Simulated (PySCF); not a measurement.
How long does PBE0 take for C6H8O2S?

C6H8O2S (SMILES C=CC1=CCS(=O)(=O)C1) has 17 atoms, and is taken here as neutral and with spin multiplicity 1. An NMR calculation at the PBE0/pcSseg-1 level (200 basis functions) took 32 s in PySCF, on 1 thread of an Arm Neoverse V1. Every run below took under a minute.

Neighbour distances: S–O 1.43 to 1.44 Å, C–S 1.83 Å, C–C 1.33 to 1.49 Å, C–H 1.08 to 1.09 Å. NMR calculations, run with PySCF 2.14.0 (with in-house routines). Settings: density fitting. Each one ran with 1 thread of an Arm Neoverse V1.

Method   Basis                     Mean C shielding (ppm)  Mean H shielding (ppm)  HOMO–LUMO gap (eV)  Wall time  Notes
LDA      pcSseg-1 (200 functions)  66.9                    26.31                   3.91                41 s       also field gradients and a triplet excitation
PBE0     pcSseg-1 (200 functions)  75.6                    26.88                   5.85                32 s       also field gradients
ωB97X-D  6-31G* (146 functions)    95.3                    28.01                   9.43                25 s

No ratio to LDA/pcSseg-1 is drawn for PBE0/pcSseg-1 or ωB97X-D/6-31G*, since the runs differ in settings.

Times are wall-clock times, each measured once on a shared host, where other jobs can slow it. The results hold for the settings shown, and need not be converged.
